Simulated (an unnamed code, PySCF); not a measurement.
The cost of calculations on C2H4Ge

C2H4Ge has 7 atoms, and is taken here as neutral and with spin multiplicity 1. A run at the CCSD(T)/def2-TZVPP level (166 basis functions) finished in 19 s in the unnamed code, on 4 threads of an Arm Neoverse V1, building on an earlier run.

Neighbour distances: Ge–C 1.90 Å, C–C 1.21 Å, Ge–H 1.53 Å, C–H 1.06 Å. Single points, run with the unnamed code. Settings: no search from other starts; started from an earlier run. Each one ran with 4 threads of an Arm Neoverse V1.

Method     Basis                       Energy (hartree)  Correlation energy (hartree)  HOMO–LUMO gap (eV)  Dipole (D)  Wall time  Notes
LDA        def2-TZVP (134 functions)   −2151.65512       –                             6.15                –           0.50 s
PBE-D4     def2-TZVP (134 functions)   −2155.14427       –                             6.21                0.04        0.95 s     also forces
r²SCAN-D4  def2-TZVP (134 functions)   −2155.50865       –                             6.69                –           1.6 s
HF         def2-TZVP (134 functions)   −2153.39026       –                             14.57               –           0.50 s
BHLYP-D4   def2-TZVP (134 functions)   −2155.50461       –                             10.44               –           1.0 s
LC-ωPBE    def2-TZVP (134 functions)   −2155.23395       –                             13.46               –           1.0 s
PBE0-D4    def2-TZVP (134 functions)   −2155.20659       –                             8.37                –           1.0 s
B2PLYP     def2-TZVP (134 functions)   −2155.12813       –                             –                   –           1.6 s      11 frozen orbitals
MP2        def2-TZVP (134 functions)   −2153.94335       −0.55306                      –                   –           0.70 s     11 frozen orbitals
RPA@PBE    def2-TZVP (134 functions)   −2154.23904       −0.89437                      –                   –           1.4 s      11 frozen orbitals
CCSD(T)    def2-TZVPP (166 functions)  −2154.00281       −0.61167                      –                   –           19 s       11 frozen orbitals

No ratio to PBE-D4/def2-TZVP is drawn for the higher levels, since the runs differ in settings.

Another geometry was used too. Neighbour distances: Ge–C 1.89 Å, C–C 1.20 Å, Ge–H 1.49 Å, C–H 1.05 Å. The geometry need not be a minimum. Single points, computed with PySCF 2.14.0.

Method   Basis                  Energy (hartree)  Correlation energy (hartree)  HOMO–LUMO gap (eV)  Dipole (D)  Notes
BP86     6-31G* (68 functions)  −2155.50742       –                             6.42                0.04        also forces
B3LYP    6-31G* (68 functions)  −2155.29206       –                             8.19                0.03        also forces
CCSD(T)  LANL08 (72 functions)  −82.04128         −0.39591                      –                   –           2 frozen orbitals; core potential

The CCSD(T)/def2-TZVPP run was launched with:
    dft run in.yaml --threads 4 --pin off --events-out ev --progress --plain --max-ram 3916MiB

Each time is the wall time of a single run on a host shared with other jobs, which makes it rough. The times of the unnamed code are those of a development build of December 2026. Results belong to these settings; their convergence is not shown here.
